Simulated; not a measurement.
# SiH3S2: results and run times by method

SiH3S2 has 6 atoms, and is taken here with a charge of −1 and with spin multiplicity 1. A run at the CCSD(T)/def2-TZVPPD level (201 basis functions) finished in 43 s, on 2 threads of an Intel Xeon Platinum 8488C (Sapphire Rapids). Every run below took under a minute.

Neighbour distances: S–S 2.09 Å, Si–S 2.09 Å, Si–H 1.49 to 1.51 Å. Single points, computed with an electronic-structure code. Settings: def2-TZVPPD (201 functions). Hardware for each run: 2 threads of an Intel Xeon Platinum 8488C (Sapphire Rapids).
- PBE-D4: 2.3 s; energy −1087.30568 hartree
- r²SCAN-D4: 4.3 s; energy −1087.71231 hartree
- B3LYP-D4: 3.6 s; energy −1087.86368 hartree
- PBE0-D4: 3.1 s; energy −1087.39665 hartree, HOMO–LUMO gap 3.91 eV
- ωB97M-V: 8.5 s; energy −1087.72239 hartree
- CCSD(T) (15 frozen orbitals): 43 s; energy −1086.39756 hartree, correlation energy −0.56551 hartree

At the same numerical settings on the same kind of machine, r²SCAN-D4 took about 1.9 times as long as PBE-D4, ωB97M-V about 3.8 times and CCSD(T) about 19 times.

The CCSD(T) run was launched with `dft run in.yaml --threads 2 --pin off --events-out ev --progress --plain --max-ram 4352MiB`.

Times are wall-clock times, each measured once on a shared host, where other jobs can slow it. The program was a development build of December 2026, and later builds may differ in speed. Unless noted, its times include a search for a lower state from other starts. Results belong to these settings; their convergence is not shown here.
